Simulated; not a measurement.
YbNi2P2: results and run times by method

The system is a crystal of composition YbNi2P2. A relaxation of cell and atoms at the r²SCAN level (5 atoms, 7×7×7 k mesh) finished in 78 s, on 1 thread of an Intel Xeon Platinum 8488C (Sapphire Rapids). Every run below took under five minutes.

Starting cell: 5 atoms, space group I4/mmm, edges of 5.396 Å, angles of 138.4°, 138.4° and 60.3°, 13.72 Å³ per atom. Relaxation of cell and atoms, computed with an electronic-structure code. Settings: plane waves to 500 eV with PAW; a 7×7×7 k mesh; no spin polarisation. r²SCAN took 78 s on 1 thread of an Intel Xeon Platinum 8488C (Sapphire Rapids). Result: relaxed volume 13.72 Å³/atom, no gap.

Starting cell: 5 atoms, space group I4/mmm, edges of 5.584 Å, angles of 140.7°, 140.7° and 56.7°, 13.84 Å³ per atom. Relaxation of cell and atoms, run with an electronic-structure code. Settings: plane waves to 420 eV with PAW; a 12×12×12 k mesh; no spin polarisation. PBEsol took 22 s on 8 threads of an Intel Xeon 6975P-C (Granite Rapids). Result: relaxed volume 13.42 Å³/atom, no gap.

The r²SCAN run was launched with:
    dft run input.yaml --threads 1 --pin off --max-ram 2560MiB --backend cpu --events-out ev --progress --plain --runs-dir out

Times are wall-clock times, each measured once on a host shared with other jobs, which makes it rough. The times of the program are those of a development build of December 2026. Results belong to these settings; their convergence is not shown here.
